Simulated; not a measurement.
# The cost of calculations on C2H2BrF3

C2H2BrF3 (SMILES FC(F)C(F)Br) has 8 atoms, and is taken here as neutral and with spin multiplicity 1. A run at the r²SCAN-D4/def2-SVP level (112 basis functions) needed 4.8 s, on 2 threads of an Intel Xeon at 2.5 GHz (Skylake/Cascade Lake). Every run below took under ten seconds.

Neighbour distances: C–Br 1.95 Å, C–F 1.34 to 1.35 Å, C–C 1.53 Å, C–H 1.10 Å. Single points, computed with an electronic-structure code. Hardware for each run: 2 threads of an Intel Xeon at 2.5 GHz (Skylake/Cascade Lake).
- r²SCAN-D4 (def2-SVP, 112 functions; no search from other starts): 4.8 s; energy −2950.30542 hartree
- HF (STO-3G, 45 functions): 1.2 s; energy −2914.74265 hartree

No cost ratio is given, since the runs differ in settings.

The r²SCAN-D4/def2-SVP run was launched with `dft run input.yaml --threads 2 --pin off --max-ram 4350MiB --events-out events.jsonl --progress --plain --runs-dir runs`.

Each time is the wall time of a single run on a shared host, where other jobs can slow it. The times of the program are those of a development build of December 2026. Unless noted, its times include a search for a lower state from other starts. Results belong to these settings; their convergence is not shown here.
